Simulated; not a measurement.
# Si5NH13Cl2 at 12 levels of theory: results, times and hardware

Si5NH13Cl2 has 21 atoms, and is taken here as neutral and with spin multiplicity 1. A run at the CCSD(T)/def2-TZVPP level (507 basis functions) needed 55 s, on one NVIDIA H100 GPU and 5 threads of an AMD EPYC 7R13 (Zen 3). Every run below took under a minute.

Neighbour distances include: Si–Cl 2.24 Å, Si–Si 2.34 Å, Si–N 1.86 to 1.88 Å, Si–H 1.47 to 1.49 Å. The geometry need not be a minimum. Single points, computed with an electronic-structure code.

| Method | Basis | Energy (hartree) | Correlation energy (hartree) | HOMO–LUMO gap (eV) | Wall time | Hardware | Notes |
| --- | --- | --- | --- | --- | --- | --- | --- |
| BLYP-D4 | def2-TZVPP (507 functions) | −2430.62224 | – | – | 13 s | 1 × NVIDIA H100 + 5 threads, AMD EPYC 7R13 (Zen 3) |  |
| PBE-D4 | def2-TZVPP (507 functions) | −2429.45523 | – | – | 10 s | 1 × NVIDIA H100 + 5 threads, AMD EPYC 7R13 (Zen 3) |  |
| B97M-V | def2-TZVPP (507 functions) | −2430.03332 | – | – | 12 s | 1 × NVIDIA H100 + 5 threads, AMD EPYC 7R13 (Zen 3) |  |
| r²SCAN-D4 | def2-TZVPP (507 functions) | −2430.42686 | – | – | 9.5 s | 1 × NVIDIA H100 + 5 threads, AMD EPYC 7R13 (Zen 3) |  |
| HF | STO-3G (81 functions) | −2398.64089 | – | – | 2.0 s | 5 threads, AMD EPYC 7R13 (Zen 3) |  |
| B3LYP-D4 | def2-TZVPP (507 functions) | −2430.82878 | – | – | 24 s | 1 × NVIDIA H100 + 5 threads, AMD EPYC 7R13 (Zen 3) |  |
| PBE0-D4 | def2-TZVPP (507 functions) | −2429.68640 | – | 6.34 | 17 s | 1 × NVIDIA H100 + 5 threads, AMD EPYC 7R13 (Zen 3) |  |
| ωB97M-V | def2-TZVPP (507 functions) | −2430.44274 | – | – | 13 s | 1 × NVIDIA H100 + 5 threads, AMD EPYC 7R13 (Zen 3) |  |
| PBE-QIDH | def2-TZVPP (507 functions) | −2429.06557 | – | – | 20 s | 1 × NVIDIA H100 + 5 threads, AMD EPYC 7R13 (Zen 3) | 36 frozen orbitals |
| MP2 | def2-QZVPP (937 functions) | −2427.31327 | −1.35925 | – | 16 s | 1 × NVIDIA H100 + 5 threads, AMD EPYC 7R13 (Zen 3) | 36 frozen orbitals |
| RPA@PBE | def2-TZVPP (507 functions) | −2428.01241 | −2.25736 | – | 10 s | 1 × NVIDIA H100 + 5 threads, AMD EPYC 7R13 (Zen 3) | 36 frozen orbitals |
| CCSD(T) | def2-TZVPP (507 functions) | −2427.32044 | −1.43887 | – | 55 s | 1 × NVIDIA H100 + 5 threads, AMD EPYC 7R13 (Zen 3) | 36 frozen orbitals |

No ratio to PBE-D4/def2-TZVPP is drawn for the higher levels, because of different settings or a GPU on a shared host. A busy host probably lengthened several of these runs.

The CCSD(T)/def2-TZVPP run was launched with `dft run in.yaml --threads 5 --pin off --events-out ev --progress --plain --max-ram 66560MiB --backend cuda --devices 0, --max-vram 37GiB`.

Each time is the wall time of a single run on a shared host, where other jobs can slow it. Other jobs may have used the GPU too. The program was a development build of December 2026, and later builds may differ in speed. Unless noted, its times include a search for a lower state from other starts. Results belong to these settings; their convergence is not shown here.
